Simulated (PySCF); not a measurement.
# C4H10BLiS at 2 levels of theory: results, times and hardware

C4H10BLiS has 17 atoms, and is taken here as neutral and with spin multiplicity 1. An NMR calculation at the PBE0/pcSseg-1 level (171 basis functions) needed 2.0 min in PySCF, on 1 thread of an Intel Xeon at 2.5 GHz. Every run below took under five minutes.

Neighbour distances include: C–S 1.84 to 1.85 Å, Li–S 2.46 Å, C–C 1.52 Å, B–C 1.63 Å. NMR calculations, computed with PySCF 2.14.0 (with in-house routines). Settings: pcSseg-1 (171 functions); density fitting. Each one ran with 1 thread of an Intel Xeon at 2.5 GHz.
- BHandHLYP (continuum solvent, water): 1.8 min; mean C shielding 145.6 ppm, mean H shielding 30.02 ppm, HOMO–LUMO gap 8.04 eV
- PBE0 (also field gradients): 2.0 min; mean C shielding 143.5 ppm, mean H shielding 29.70 ppm, HOMO–LUMO gap 5.76 eV

No ratio is drawn from the two times, since the runs differ in settings.

Each time is the wall time of a single run on a host shared with other jobs, which makes it rough. The results hold for the settings shown, and need not be converged.
